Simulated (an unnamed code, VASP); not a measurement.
# The cost of calculations on Cs3BiCl6

The system is a periodic cell of composition Cs3BiCl6. A relaxation of cell and atoms at the r²SCAN+rVV10 level (10 atoms, 6×4×2 k mesh) took 5.0 min in the unnamed code, on 4 threads of an Intel Xeon Platinum 8488C (Sapphire Rapids).

Starting cell: 10 atoms, space group P-1, edges of 4.315, 8.857 and 10.862 Å, angles of 92°, 113.4° and 103.3°, 36.70 Å³ per atom. Relaxation of cell and atoms, computed with the unnamed code. Settings: plane waves to 500 eV with PAW; a 6×4×2 k mesh; no spin polarisation. r²SCAN+rVV10 took 5.0 min on 4 threads of an Intel Xeon Platinum 8488C (Sapphire Rapids). Result: relaxed volume 34.28 Å³/atom, gap 2.02 eV.

The cell is the same as at the start above. Single point with forces and stress, run with VASP 6.6.1. Settings: plane waves to 500 eV with PAW (Bi_d, Cl, Cs_sv); a 4×4×2 k mesh; no spin polarisation; PBEsol. Result: gap 1.61 eV, pressure 0.0 GPa, largest force 0.010 eV/Å.

The r²SCAN+rVV10 run was launched with `dft run input.yaml --threads 4 --pin off --max-ram 4608MiB --backend cpu --events-out ev --progress --plain --runs-dir out`.

Each time is the wall time of a single run on a host shared with other jobs, which makes it rough. The unnamed code was a development build of December 2026, and later builds may differ in speed. Gaps are read on the k mesh, which can miss the band edges. The results hold for the settings shown, and need not be converged.
